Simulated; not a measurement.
# SiNHOCl at 4 levels of theory: results, times and hardware

SiNHOCl (SMILES [N]=[Si](O)Cl) has 5 atoms, and is taken here as neutral and with spin multiplicity 2. A run at the MP2/def2-TZVPP level (160 basis functions) took 40 s, on 1 thread of an AMD EPYC (Zen 3). Every run below took under a minute.

Neighbour distances: Si–Cl 2.04 Å, Si–O 1.63 Å, Si–N 1.64 Å, O–H 0.96 Å. Single points, run with an electronic-structure code. Settings: unrestricted. Each one ran with 1 thread of an AMD EPYC (Zen 3).

| Method | Basis | Energy (hartree) | Correlation energy (hartree) | Dipole (D) | Wall time | Notes |
| --- | --- | --- | --- | --- | --- | --- |
| PBE0 | def2-TZVPD (175 functions) | −879.92953 | – | 4.33 | 48 s | also forces |
| MP2 | def2-TZVPP (160 functions) | −879.11580 | −0.69345 | – | 40 s | 12 frozen orbitals |
| CCSD(T) | def2-SVP (69 functions) | −878.55860 | −0.57890 | – | 28 s | 12 frozen orbitals |

No ratio to PBE0/def2-TZVPD is drawn for MP2/def2-TZVPP or CCSD(T)/def2-SVP, since the runs differ in settings.

Another geometry was used too. Neighbour distances: Si–Cl 2.02 Å, Si–O 1.60 Å, Si–N 1.61 Å, O–H 0.96 Å. Single point, run with an electronic-structure code. Settings: def2-SVP (69 functions); unrestricted; no search from other starts. r²SCAN-D4 took 6.6 s on 1 thread of an AMD EPYC (Zen 3). Result: energy −879.79136 hartree.

The MP2/def2-TZVPP run was launched with `dft run input.yaml --threads 1 --pin off --max-ram 2610MiB --events-out events.jsonl --progress --plain --runs-dir runs`.

Times are wall-clock times, each measured once on a host shared with other jobs, which makes it rough. The program was a development build of December 2026, and later builds may differ in speed. Unless noted, its times include a search for a lower state from other starts. Results belong to these settings; their convergence is not shown here.
